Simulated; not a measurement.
# How long does CCSD(T) take for C4H6B2N2?

C4H6B2N2 (SMILES Bc1ccnc(B)n1) has 14 atoms, and is taken here as neutral and with spin multiplicity 1. A run at the CCSD(T)/def2-SVP level (142 basis functions) finished in 2.3 min, on 2 threads of an AMD EPYC (Zen 3).

Neighbour distances include: C–N 1.33 to 1.36 Å, C–C 1.40 to 1.41 Å, B–C 1.57 Å, C–H 1.09 to 1.10 Å. Single points, computed with an electronic-structure code. Each run used 2 threads of an AMD EPYC (Zen 3).

| Method | Basis | Energy (hartree) | Correlation energy (hartree) | Wall time | Notes |
| --- | --- | --- | --- | --- | --- |
| MP2 | def2-TZVPP (332 functions) | −314.49294 | −1.19990 | 57 s | 8 frozen orbitals |
| CCSD(T) | def2-SVP (142 functions) | −314.02446 | −1.07948 | 2.3 min | 8 frozen orbitals |

No ratio is drawn from the two times, since the runs differ in settings.

Another geometry was used too. Neighbour distances include: C–N 1.32 to 1.34 Å, C–C 1.39 to 1.40 Å, B–C 1.56 to 1.57 Å, C–H 1.08 Å. Single point, computed with an electronic-structure code. Settings: def2-SVP (142 functions); no search from other starts. r²SCAN-D4 took 7.8 s on 2 threads of an AMD EPYC (Zen 3). Result: energy −314.74315 hartree, HOMO–LUMO gap 2.26 eV.

The CCSD(T)/def2-SVP run was launched with `dft run input.yaml --threads 2 --pin off --max-ram 5220MiB --events-out events.jsonl --progress --plain --runs-dir runs`.

Times are wall-clock times, each measured once on a host shared with other jobs, which makes it rough. The program was a development build of December 2026, and later builds may differ in speed. Unless noted, its times include a search for a lower state from other starts. Results belong to these settings; their convergence is not shown here.
